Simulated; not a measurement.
# WGe2N4 at 4 levels of theory: results, times and hardware

The system is a slab of composition WGe2N4. A run at the HSE06 level (7 atoms, 6×6×1 k mesh) took 2.1 min, on 4 threads of an Arm Neoverse V2. Every run below took under five minutes.

Cell: 7 atoms, edges of 2.998, 2.998 and 38.608 Å, angles of 90°, 90° and 120°. Single points with forces, stress and bands on a path, computed with an electronic-structure code. Settings: no spin polarisation. Each one ran with 4 threads of an Arm Neoverse V2.

| Method | Basis | k mesh | Gap (eV) | Largest force (eV/Å) | Wall time | Notes |
| --- | --- | --- | --- | --- | --- | --- |
| PBE | PAW, 420 eV | 12×12×1 | 1.36 | 0.433 | 12 s | also fields on a grid |
| r²SCAN | PAW, 500 eV | 12×12×1 | 1.41 | 0.003 | 19 s | also fields on a grid |
| HSE06 | PAW, 420 eV | 6×6×1 | 1.73 | 0.175 | 2.1 min |  |
| PBE0 | PAW, 420 eV | 6×6×1 | 2.38 | 0.153 | 2.0 min |  |

No ratio to PBE is drawn for r²SCAN, HSE06 or PBE0, since the runs differ in settings.

Another structure of this composition, at the start: 7 atoms, edges of 3.022, 3.022 and 38.608 Å, angles of 90°, 90° and 120°. Relaxation of the atoms and part of the cell, computed with an electronic-structure code. Settings: plane waves to 500 eV with PAW; a 12×12×1 k mesh; no spin polarisation. r²SCAN took 63 s on 4 threads of an Arm Neoverse V2. Result: gap 1.41 eV.

The HSE06 run was launched with `dft run input.yaml --threads 4 --pin off --max-ram 5529MiB --backend cpu --events-out ev --progress --plain --runs-dir out`.

Each time is the wall time of a single run on a shared host, where other jobs can slow it. The times of the program are those of a development build of December 2026. Gaps lie between the cell's highest filled and lowest empty level on the k mesh. Results belong to these settings; their convergence is not shown here.
